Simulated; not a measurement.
# The cost of calculations on GaSi2H4OF

GaSi2H4OF has 9 atoms, and is taken here as neutral and with spin multiplicity 3, which need not be its ground state. A run at the PBE0/def2-TZVPD level (256 basis functions) took 44 s, on 2 threads of an Intel Xeon 6975P-C (Granite Rapids). Every run below took under a minute.

Neighbour distances include: Ga–O 1.82 Å, Si–Si 2.34 Å, Si–F 1.63 Å, Si–O 1.64 Å. Single point, run with an electronic-structure code. Settings: def2-TZVPD (256 functions); unrestricted. PBE0 took 44 s on 2 threads of an Intel Xeon 6975P-C (Granite Rapids). Result: energy −2680.74642 hartree.

Another geometry was used too. Neighbour distances include: Ga–O 1.81 Å, Si–Si 2.29 Å, Si–F 1.62 Å, Si–O 1.62 Å. Single point, computed with an electronic-structure code. Settings: def2-SVP (116 functions); unrestricted; no search from other starts. r²SCAN-D4 took 6.3 s on 2 threads of an Intel Xeon 6975P-C (Granite Rapids). Result: energy −2680.60071 hartree.

The PBE0/def2-TZVPD run was launched with `dft run input.yaml --threads 2 --pin off --max-ram 4350MiB --events-out events.jsonl --progress --plain --runs-dir runs`.

Times are wall-clock times, each measured once on a shared host, where other jobs can slow it. The program was a development build of December 2026, and later builds may differ in speed. Unless noted, its times include a search for a lower state from other starts. Results belong to these settings; their convergence is not shown here.
